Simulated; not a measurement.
What BLYP and CCSD(T) cost for CH7FSiSn

CH7FSiSn (SMILES [CH3][SnH]([F])[SiH3]) has 11 atoms, and is taken here as neutral and with spin multiplicity 1. A run at the CCSD(T)/def2-TZVPP level (252 basis functions) needed 2.6 min, on 4 threads of an AMD EPYC 7B13 (Zen 3).

Neighbour distances include: Sn–Si 2.57 Å, Sn–F 1.94 Å, Sn–C 2.13 Å, Sn–H 1.71 Å. Single points, computed with an electronic-structure code. Settings: core potential. Each run used 4 threads of an AMD EPYC 7B13 (Zen 3).

Method        Basis                       Energy (hartree)  Correlation energy (hartree)  HOMO–LUMO gap (eV)  Dipole (D)  Wall time  Notes
BLYP-D4       def2-TZVPP (252 functions)  −645.96825        –                             5.27                –           2.0 s
revPBE-D4     def2-TZVPP (252 functions)  −646.00811        –                             5.35                –           1.8 s
B97M-V        def2-TZVPP (252 functions)  −645.94423        –                             5.75                –           6.5 s
r²SCAN-D4     def2-TZVPP (252 functions)  −646.03776        –                             5.83                2.94        3.8 s      also forces
CAM-B3LYP-D4  def2-TZVPP (252 functions)  −645.99891        –                             9.40                –           3.3 s
HSE06-D4      def2-TZVPP (252 functions)  −645.77415        –                             6.46                –           3.1 s
PBE0-D4       def2-TZVPP (252 functions)  −645.79016        –                             7.22                –           3.1 s
PBE-QIDH      def2-TZVPP (252 functions)  −645.48633        –                             –                   –           5.5 s      11 frozen orbitals
MP2           def2-QZVPP (476 functions)  −644.93241        −1.14982                      –                   –           16 s       11 frozen orbitals
RPA@PBE       def2-TZVPP (252 functions)  −645.12925        −1.42924                      –                   –           4.8 s      11 frozen orbitals
CCSD(T)       def2-TZVPP (252 functions)  −644.72040        −0.95616                      –                   –           2.6 min    11 frozen orbitals

At the same numerical settings on the same kind of machine, PBE-QIDH/def2-TZVPP took about 2.8 times as long as BLYP-D4/def2-TZVPP, RPA@PBE/def2-TZVPP about 2.4 times and CCSD(T)/def2-TZVPP about 81 times. No ratio to BLYP-D4/def2-TZVPP is drawn for r²SCAN-D4/def2-TZVPP or MP2/def2-QZVPP, since the runs differ in settings.

The CCSD(T)/def2-TZVPP run was launched with:
    dft run in.yaml --threads 4 --pin off --events-out ev --progress --plain --max-ram 10444MiB

Times are wall-clock times, each measured once on a host shared with other jobs, which makes it rough. The program was a development build of December 2026, and later builds may differ in speed. Unless noted, its times include a search for a lower state from other starts. The results hold for the settings shown, and need not be converged.
